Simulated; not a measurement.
# C2BrClS: results and run times by method

C2BrClS (SMILES ClC1=C(Br)S1) has 5 atoms, and is taken here as neutral and with spin multiplicity 1. A geometry optimisation at the BHLYP-D4/def2-SVPD level (135 basis functions) took 65 s, on 1 thread of an Arm Neoverse V1. Every run below took under five minutes.

Neighbour distances at the start: C–Br 1.83 Å, C–Cl 1.67 Å, C–S 1.86 to 1.87 Å, C–C 1.30 Å. Geometry optimisations, computed with an electronic-structure code. Settings: def2-SVPD (135 functions). Each one ran with 1 thread of an Arm Neoverse V1.

| Method | Energy (hartree) | Dipole (D) | Wall time |
| --- | --- | --- | --- |
| HF | −3504.42094 | 1.34 | 43 s |
| BHLYP-D4 | −3507.96509 | 1.39 | 65 s |

No ratio is drawn from the two times, because of possibly different numbers of steps.

The BHLYP-D4 run was launched with `dft run input.yaml --threads 1 --pin off --max-ram 2560MiB --backend cpu --events-out ev --progress --plain --runs-dir out`.

Each time is the wall time of a single run on a host shared with other jobs, which makes it rough. The program was a development build of December 2026, and later builds may differ in speed. Unless noted, its times include a search for a lower state from other starts. The results hold for the settings shown, and need not be converged.
